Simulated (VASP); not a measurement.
# Rh4CO at 2 levels of theory: results, times and hardware

The system is a slab of composition Rh4CO. A run at the r²SCAN level (6 atoms, 11×11×1 k mesh) needed 29 min in VASP, with 1 MPI rank on an Intel Xeon.

Cell: 6 atoms, edges of 2.708, 2.708 and 25.895 Å, angles of 90°. Single point with forces, stress and fields on a grid, run with VASP 6.6.1. Settings: plane waves to 520 eV with PAW (C, O, Rh_pv); an 11×11×1 k mesh; no spin polarisation. PBE took 4.3 min with 1 MPI rank on an AMD EPYC (Zen 5). Result: no gap, largest force 0.696 eV/Å.

The forces show that the atoms are well away from equilibrium.

Another structure of this composition: 6 atoms, edges of 2.687, 2.687 and 25.850 Å, angles of 90°. Single point with forces and stress, run with VASP 6.6.1. Settings: plane waves to 580 eV with PAW (C, O, Rh_pv); an 11×11×1 k mesh; no spin polarisation. r²SCAN took 29 min with 1 MPI rank on an Intel Xeon. Result: no gap, largest force 0.926 eV/Å.

The forces show that the atoms are well away from equilibrium. The time of r²SCAN includes a first step with PBE, which took 9.1 min.

Each step of the r²SCAN run was launched with `mpirun -np 1 vasp_std > vasp.out`.

Times are wall-clock times, each measured once on a host shared with other jobs, which makes it rough. Results belong to these settings; their convergence is not shown here.
